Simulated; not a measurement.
# What PBE and CCSD(T) cost for CH4BN2

CH4BN2 has 8 atoms, and is taken here as neutral and with spin multiplicity 2. A run at the CCSD(T)/def2-SVP level (76 basis functions) took 17 s, on 1 thread of an Arm Neoverse V1. Every run below took under a minute.

Neighbour distances include: C–N 1.42 to 1.49 Å, B–N 1.35 Å, B–C 1.59 Å, N–H 1.01 to 1.02 Å. Single points, run with an electronic-structure code. Settings: def2-SVP (76 functions); unrestricted. Each run used 1 thread of an Arm Neoverse V1.

| Method | Energy (hartree) | Correlation energy (hartree) | Wall time | Notes |
| --- | --- | --- | --- | --- |
| PBE | −174.41455 | – | 2.9 s |  |
| r²SCAN | −174.53148 | – | 6.6 s |  |
| HF | −173.54809 | – | 1.0 s |  |
| B3LYP | −174.63471 | – | 3.6 s |  |
| ωB97M-V | −174.55565 | – | 14 s |  |
| MP2 | −174.08236 | −0.53428 | 1.4 s | 4 frozen orbitals |
| CCSD(T) | −174.13415 | −0.58606 | 17 s | 4 frozen orbitals |

No ratio to PBE is drawn for the higher levels, because of different settings or searches for a lower state. MP2 gives 91 % of the correlation energy of CCSD(T).

The CCSD(T) run was launched with `dft run job.yaml --threads 1 --pin off --max-ram 3480MiB --events-out events.jsonl --progress --plain --runs-dir runs`.

Times are wall-clock times, each measured once on a host shared with other jobs, which makes it rough. The program was a development build of December 2026, and later builds may differ in speed. Unless noted, its times include a search for a lower state from other starts. Results belong to these settings; their convergence is not shown here.
